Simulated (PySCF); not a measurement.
# C4H4B at 7 levels of theory: results, times and hardware

C4H4B (SMILES [B]1C=CC=C1) has 9 atoms, and is taken here as neutral and with spin multiplicity 2. A run at the HSE06/def2-TZVP level (179 basis functions) needed 32 s in PySCF, on 1 thread of an Arm Neoverse N1. Every run below took under a minute.

Neighbour distances: C–C 1.38 to 1.48 Å, B–C 1.49 Å, C–H 1.09 to 1.10 Å. Single points, computed with PySCF 2.14.0 (with in-house routines). Settings: def2-TZVP (179 functions); unrestricted; density fitting. Each one ran with 1 thread of an Arm Neoverse N1.

| Method | Energy (hartree) | Dipole (D) | Wall time |
| --- | --- | --- | --- |
| OPBE | −179.53232 | 0.42 | 26 s |
| PBE-D3(BJ) | −179.36943 | 0.41 | 24 s |
| TPSS-D3(BJ) | −179.65603 | 0.42 | 47 s |
| HF | −178.41544 | 0.68 | 8.2 s |
| HSE06 | −179.39747 | 0.38 | 32 s |
| PBE0-D3(BJ) | −179.38725 | 0.38 | 18 s |
| ωB97X-D3(BJ) | −179.69389 | 0.31 | 24 s |

On like hardware and at like settings, PBE0-D3(BJ) took about 0.72 times as long as PBE-D3(BJ). A ratio under one can come from fewer iterations or a quieter host. No ratio to PBE-D3(BJ) is drawn for TPSS-D3(BJ), since the runs differ in settings.

Times are wall-clock times, each measured once on a host shared with other jobs, which makes it rough. Results belong to these settings; their convergence is not shown here.
